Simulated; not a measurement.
How long does CCSD(T) take for C2H7BOSe?

C2H7BOSe (SMILES COB(C)[SeH]) has 12 atoms, and is taken here as neutral and with spin multiplicity 1. A run at the CCSD(T)/def2-TZVPP level (270 basis functions) finished in 4.9 min, on 4 threads of an Arm Neoverse V2. Every run below took under ten minutes.

Neighbour distances include: B–Se 1.98 Å, C–O 1.41 Å, B–O 1.35 Å, B–C 1.56 Å. Single points, computed with an electronic-structure code. Each run used 4 threads of an Arm Neoverse V2.

Method     Basis                       Energy (hartree)  Correlation energy (hartree)  HOMO–LUMO gap (eV)  Dipole (D)  Wall time  Notes
PBE-D4     def2-TZVPP (270 functions)  −2581.60913       –                             5.29                0.49        2.6 s      also forces
r²SCAN-D4  def2-TZVPP (270 functions)  −2582.08693       –                             5.90                0.47        5.5 s      also forces
PBE0-D4    def2-TZVPP (270 functions)  −2581.70740       –                             7.38                –           3.0 s
ωB97M-V    def2-TZVPP (270 functions)  −2581.97964       –                             11.20               0.49        12 s       also forces
ωB97X-V    def2-TZVPP (270 functions)  −2581.92560       –                             11.69               –           8.5 s
B2PLYP     def2-TZVPP (270 functions)  −2581.66880       –                             –                   –           6.0 s      13 frozen orbitals
MP2        def2-QZVPP (527 functions)  −2580.72266       −1.31539                      –                   –           28 s       13 frozen orbitals
CCSD(T)    def2-TZVPP (270 functions)  −2580.39370       −1.04221                      –                   –           4.9 min    13 frozen orbitals

At the same numerical settings on the same kind of machine, r²SCAN-D4/def2-TZVPP took about 2.1 times as long as PBE-D4/def2-TZVPP, and ωB97M-V/def2-TZVPP about 4.6 times. No ratio to PBE-D4/def2-TZVPP is drawn for the other higher levels, since the runs differ in settings.

The CCSD(T)/def2-TZVPP run was launched with:
    dft run in.yaml --threads 4 --pin off --events-out ev --progress --plain --max-ram 10444MiB

Each time is the wall time of a single run on a shared host, where other jobs can slow it. The times of the program are those of a development build of December 2026. Unless noted, its times include a search for a lower state from other starts. Results belong to these settings; their convergence is not shown here.
